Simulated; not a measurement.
# The cost of calculations on InBSiO

InBSiO has 4 atoms, and is taken here as neutral and with spin multiplicity 1. A run at the r²SCAN-D4/def2-SVP level (72 basis functions) finished in 1.4 s, on 1 thread of an Intel Xeon 6975P-C (Granite Rapids). Every run below took under ten seconds.

Neighbour distances include: In–Si 2.76 Å, In–O 2.22 Å, Si–O 1.85 Å, B–Si 1.99 Å. Single points, run with an electronic-structure code. Hardware for each run: 1 thread of an Intel Xeon 6975P-C (Granite Rapids).
- r²SCAN-D4 (def2-SVP, 72 functions; no search from other starts; core potential): 1.4 s; energy −579.44842 hartree, HOMO–LUMO gap 0.03 eV
- HF (STO-3G, 46 functions): 0.65 s; energy −6066.54435 hartree

No ratio is drawn from the two times, since the runs differ in settings.

The r²SCAN-D4/def2-SVP run was launched with `dft run input.yaml --threads 1 --pin off --max-ram 2610MiB --events-out events.jsonl --progress --plain --runs-dir runs`.

Times are wall-clock times, each measured once on a shared host, where other jobs can slow it. The program was a development build of December 2026, and later builds may differ in speed. Unless noted, its times include a search for a lower state from other starts. The results hold for the settings shown, and need not be converged.
